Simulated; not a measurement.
# How long does PBE0 take for C5H9F3Si?

C5H9F3Si (SMILES F[Si](F)(F)C1CCCC1) has 18 atoms, and is taken here as neutral and with spin multiplicity 1. A geometry optimisation at the PBE0-D4/def2-TZVP level (339 basis functions) finished in 1.8 min, on 4 threads of an Arm Neoverse V1.

Neighbour distances at the start: Si–F 1.62 Å, Si–C 1.85 Å, C–C 1.55 to 1.56 Å, C–H 1.11 Å. Geometry optimisations, run with an electronic-structure code. Each run used 4 threads of an Arm Neoverse V1.

| Method | Basis | Energy (hartree) | Dipole (D) | Wall time |
| --- | --- | --- | --- | --- |
| PBE-D4 | def2-SVP (175 functions) | −784.02047 | 2.86 | 16 s |
| HF | 6-31G* (157 functions) | −782.04078 | 2.90 | 25 s |
| PBE0-D4 | def2-TZVP (339 functions) | −784.78718 | 2.85 | 1.8 min |

No ratio to PBE-D4/def2-SVP is drawn for PBE0-D4/def2-TZVP, since the runs differ in settings.

The PBE0-D4/def2-TZVP run was launched with `dft run input.yaml --threads 4 --pin off --max-ram 10240MiB --backend cpu --events-out ev --progress --plain --runs-dir out`.

Each time is the wall time of a single run on a shared host, where other jobs can slow it. The program was a development build of December 2026, and later builds may differ in speed. Unless noted, its times include a search for a lower state from other starts. Results belong to these settings; their convergence is not shown here.
